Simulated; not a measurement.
# The cost of calculations on ZnIn15O24

The system is a supercell of composition ZnIn15O24 with a charge of −1 per cell. A run at the HSE06 level (40 atoms, 1×1×1 shifted k mesh) finished in 66 s, on 8 threads of an AMD EPYC 7R43 (Zen 3), building on an earlier run. Every run below took under five minutes.

Cell: 40 atoms, edges of 8.910 Å, angles of 109.5°, 13.61 Å³ per atom. Single points with forces, run with an electronic-structure code. Settings: a 1×1×1 shifted k mesh; no spin polarisation. Each run used 8 threads of an AMD EPYC 7R43 (Zen 3).
- PBE (plane waves to 550 eV with PAW (an earlier set)): 10 s; gap 3.44 eV, largest force 0.039 eV/Å
- r²SCAN (plane waves to 500 eV with PAW (an earlier set)): 10 s; gap 3.92 eV, largest force 0.102 eV/Å
- HSE06 (plane waves to 420 eV with PAW (an earlier set); started from an earlier run; also populations and analysis of states): 66 s; gap 4.97 eV, largest force 0.242 eV/Å

No ratio to PBE is drawn for r²SCAN or HSE06, since the runs differ in settings.

The HSE06 run was launched with `dft run input.yaml --threads 8 --pin off --max-ram 18841MiB --backend cpu --events-out ev --progress --plain --runs-dir out`.

Times are wall-clock times, each measured once on a host shared with other jobs, which makes it rough. The program was a development build of December 2026, and later builds may differ in speed. Gaps lie between the cell's highest filled and lowest empty level on the k mesh. The 1×1×1 mesh is coarse, and a denser one would cost more. The results hold for the settings shown, and need not be converged.
